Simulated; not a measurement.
How long does CCSD(T) take for C5H2FN3?

C5H2FN3 (SMILES N#Cc1ccnnc1F) has 11 atoms, and is taken here as neutral and with spin multiplicity 1. A run at the CCSD(T)/def2-SVP level (136 basis functions) needed 28 s, on 4 threads of an Arm Neoverse V1. Every run below took under a minute.

Neighbour distances include: C–F 1.33 Å, N–N 1.33 Å, C–N 1.17 to 1.34 Å, C–C 1.40 to 1.43 Å. Single points, run with an electronic-structure code. Each one ran with 4 threads of an Arm Neoverse V1.

Method   Basis                       Energy (hartree)  Correlation energy (hartree)  Wall time  Notes
MP2      def2-TZVPP (307 functions)  −454.97806        −1.58892                      9.0 s      9 frozen orbitals
CCSD(T)  def2-SVP (136 functions)    −454.22664        −1.36722                      28 s       9 frozen orbitals

No ratio is drawn from the two times, since the runs differ in settings.

Another geometry was used too. Neighbour distances include: C–F 1.33 Å, N–N 1.30 Å, C–N 1.14 to 1.32 Å, C–C 1.39 to 1.42 Å. Single point, computed with an electronic-structure code. Settings: def2-SVP (136 functions); no search from other starts. r²SCAN-D4 took 1.9 s on 4 threads of an Arm Neoverse V1. Result: energy −455.18106 hartree.

The CCSD(T)/def2-SVP run was launched with:
    dft run input.yaml --threads 4 --pin off --max-ram 7830MiB --events-out events.jsonl --progress --plain --runs-dir runs

Times are wall-clock times, each measured once on a host shared with other jobs, which makes it rough. The program was a development build of December 2026, and later builds may differ in speed. Unless noted, its times include a search for a lower state from other starts. Results belong to these settings; their convergence is not shown here.
